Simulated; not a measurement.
The cost of calculations on CH2GaMgN

CH2GaMgN (SMILES [MgH][CH]=[N][Ga]) has 6 atoms, and is taken here as neutral and with spin multiplicity 1. A run at the r²SCAN-D4/def2-SVP level (88 basis functions) needed 3.3 s, on 2 threads of an Intel Xeon at 2.5 GHz (Skylake/Cascade Lake). Every run below took under ten seconds.

Neighbour distances include: Ga–N 1.88 Å, Mg–C 2.15 Å, C–N 1.25 Å, Mg–H 1.76 Å. Single points, computed with an electronic-structure code. Each one ran with 2 threads of an Intel Xeon at 2.5 GHz (Skylake/Cascade Lake).

Method     Basis                    Energy (hartree)  HOMO–LUMO gap (eV)  Wall time  Notes
r²SCAN-D4  def2-SVP (88 functions)  −2218.44380       1.60                3.3 s      no search from other starts
HF         STO-3G (39 functions)    −2190.15991       –                   3.3 s

No ratio is drawn from the two times, since the runs differ in settings.

The r²SCAN-D4/def2-SVP run was launched with:
    dft run input.yaml --threads 2 --pin off --max-ram 4350MiB --events-out events.jsonl --progress --plain --runs-dir runs

Times are wall-clock times, each measured once on a shared host, where other jobs can slow it. The program was a development build of December 2026, and later builds may differ in speed. Unless noted, its times include a search for a lower state from other starts. The results hold for the settings shown, and need not be converged.
